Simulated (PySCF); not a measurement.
# Timings for C9H15B: OLYP and PBE0

C9H15B (SMILES C=CC(C=CB(C)C)=CC) has 25 atoms, and is taken here as neutral and with spin multiplicity 1. An NMR calculation at the PBE0/6-31G* level (170 basis functions) took 57 s in PySCF, on 1 thread of an AMD EPYC. Every run below took under five minutes.

Neighbour distances: C–C 1.33 to 1.49 Å, B–C 1.55 to 1.58 Å, C–H 1.08 to 1.09 Å. NMR calculation, computed with PySCF 2.14.0 (with in-house routines). Settings: 6-31G* (170 functions); density fitting. PBE0 took 57 s on 1 thread of an AMD EPYC. Result: mean C shielding 103.7 ppm, mean H shielding 29.18 ppm, HOMO–LUMO gap 4.95 eV.

Another geometry was used too. Neighbour distances: C–C 1.33 to 1.50 Å, B–C 1.55 to 1.58 Å, C–H 1.08 to 1.09 Å. Single point, computed with PySCF 2.14.0 (with in-house routines). Settings: 6-31G* (170 functions); density fitting. OLYP took 72 s on 1 thread of an AMD EPYC. Result: energy −376.60950 hartree, HOMO–LUMO gap 2.97 eV, dipole 0.91 D.

Times are wall-clock times, each measured once on a shared host, where other jobs can slow it. Results belong to these settings; their convergence is not shown here.
